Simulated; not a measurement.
# How long does HSE06 take for In3Sb2N?

The system is a crystal of composition In3Sb2N. A run at the HSE06 level (6 atoms, 6×6×6 k mesh) needed 9.7 min, on 4 threads of an Arm Neoverse V2. Every run below took under ten minutes.

Cell: 6 atoms, space group I-4m2, edges of 9.464 Å, angles of 153.9°, 153.9° and 37.2°, 27.30 Å³ per atom. Single points with forces, stress and bands on a path, computed with an electronic-structure code. Settings: no spin polarisation. Each one ran with 4 threads of an Arm Neoverse V2.
- PBE (plane waves to 420 eV with PAW; 8×8×8 mesh; also fields on a grid): 18 s; no gap, pressure 2.0 GPa, largest force 0.121 eV/Å
- r²SCAN (plane waves to 500 eV with PAW; 8×8×8 mesh): 21 s; no gap, pressure 0.0 GPa, largest force 0.001 eV/Å
- HSE06 (plane waves to 420 eV with PAW; 6×6×6 mesh): 9.7 min; no gap, pressure −0.4 GPa, largest force 0.037 eV/Å

No ratio to PBE is drawn for r²SCAN or HSE06, since the runs differ in settings.

Starting cell: 6 atoms, space group I-4m2, edges of 9.739 Å, angles of 154.6°, 154.6° and 36.2°, 28.31 Å³ per atom. Relaxation of cell and atoms, run with an electronic-structure code. Further output: fields on a grid. Settings: plane waves to 500 eV with PAW; an 8×8×8 k mesh; no spin polarisation. r²SCAN took 2.3 min on 4 threads of an Arm Neoverse V2. Result: relaxed volume 27.30 Å³/atom, no gap.

The HSE06 run was launched with `dft run input.yaml --threads 4 --pin off --max-ram 6451MiB --backend cpu --events-out ev --progress --plain --runs-dir out`.

Each time is the wall time of a single run on a host shared with other jobs, which makes it rough. The program was a development build of December 2026, and later builds may differ in speed. The results hold for the settings shown, and need not be converged.
